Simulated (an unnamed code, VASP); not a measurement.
# Sc2SnS4: PBEsol and r²SCAN

The system is a crystal of composition Sc2SnS4. A relaxation of cell and atoms at the r²SCAN+rVV10 level (7 atoms, 6×6×6 k mesh) took 2.1 min in the unnamed code, on 4 threads of an Arm Neoverse V1.

Starting cell: 7 atoms, space group I4/mmm, edges of 7.346 Å, angles of 139.8°, 139.8° and 58.1°, 23.34 Å³ per atom. Relaxation of cell and atoms, computed with the unnamed code. Further output: fields on a grid. Settings: plane waves to 500 eV with PAW; a 6×6×6 k mesh; no spin polarisation. r²SCAN+rVV10 took 2.1 min on 4 threads of an Arm Neoverse V1. Result: relaxed volume 23.66 Å³/atom, no gap.

The cell is the same as at the start above. Single point with forces, stress and fields on a grid, run with VASP 6.6.1. Settings: plane waves to 500 eV with PAW (S, Sc_sv, Sn_d); a 6×6×6 k mesh; no spin polarisation; PBEsol. Result: no gap, pressure 0.1 GPa, largest force 0.040 eV/Å.

The r²SCAN+rVV10 run was launched with `dft run input.yaml --threads 4 --pin off --max-ram 4608MiB --backend cpu --events-out ev --progress --plain --runs-dir out`.

Times are wall-clock times, each measured once on a shared host, where other jobs can slow it. The times of the unnamed code are those of a development build of December 2026. Results belong to these settings; their convergence is not shown here.
